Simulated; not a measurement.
How long does r²SCAN take for C2H2AlFTe?

C2H2AlFTe has 7 atoms, and is taken here as neutral and with spin multiplicity 1. A run at the r²SCAN-D4/def2-SVP level (96 basis functions) took 7.8 s, on 1 thread of an AMD EPYC (Zen 3). Every run below took under ten seconds.

Neighbour distances include: C–Te 2.04 Å, Al–F 1.66 Å, C–C 1.20 Å, Te–H 1.65 Å. No bond of normal length joins C2H2Te and AlF, which come within 3.27 Å. Single points, run with an electronic-structure code. Hardware for each run: 1 thread of an AMD EPYC (Zen 3).

Method     Basis                    Energy (hartree)  Wall time  Notes
r²SCAN-D4  def2-SVP (96 functions)  −687.41418        7.8 s      no search from other starts; core potential
HF         STO-3G (53 functions)    −6960.02309       2.6 s

No cost ratio is given, since the runs differ in settings. A busy host probably lengthened the run of HF/STO-3G.

The r²SCAN-D4/def2-SVP run was launched with:
    dft run input.yaml --threads 1 --pin off --max-ram 2610MiB --events-out events.jsonl --progress --plain --runs-dir runs

Each time is the wall time of a single run on a host shared with other jobs, which makes it rough. The program was a development build of December 2026, and later builds may differ in speed. Unless noted, its times include a search for a lower state from other starts. The results hold for the settings shown, and need not be converged.
